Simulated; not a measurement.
# ZnO: results and run times by method

The system is a periodic cell of composition ZnO. A run at the HSE06 level (96 atoms, 1×1×1 k mesh) took 75 s, on one NVIDIA H100 GPU and 4 threads of an AMD EPYC 7R13 (Zen 3). Every run below took under five minutes.

Cell: 96 atoms, space group P6_3mc, edges of 11.362, 11.362 and 10.588 Å, angles of 90°, 90° and 120°, 12.33 Å³ per atom. Single points with forces, run with an electronic-structure code. Settings: a 1×1×1 k mesh; no spin polarisation. Each one ran with one NVIDIA H100 GPU and 4 threads of an AMD EPYC 7R13 (Zen 3).

| Method | Basis | Gap (eV) | Pressure (GPa) | Largest force (eV/Å) | Wall time | Notes |
| --- | --- | --- | --- | --- | --- | --- |
| PBE | PAW (an earlier set), 420 eV | 0.73 | – | 0.005 | 15 s |  |
| r²SCAN | PAW (an earlier set), 500 eV | 1.16 | −5.9 | 0.008 | 9.2 s | also stress |
| HSE06 | PAW (an earlier set), 420 eV | 2.45 | −4.4 | 0.014 | 75 s | also stress |

No ratio to PBE is drawn for r²SCAN or HSE06, since the runs differ in settings. From PBE to HSE06 the gap goes from 0.73 to 2.45 eV.

Times are wall-clock times, each measured once on a host shared with other jobs, which makes it rough. Other jobs may have used the GPU too. The program was a development build of December 2026, and later builds may differ in speed. Gaps are read on the k mesh, which can miss the band edges. Results belong to these settings; their convergence is not shown here.
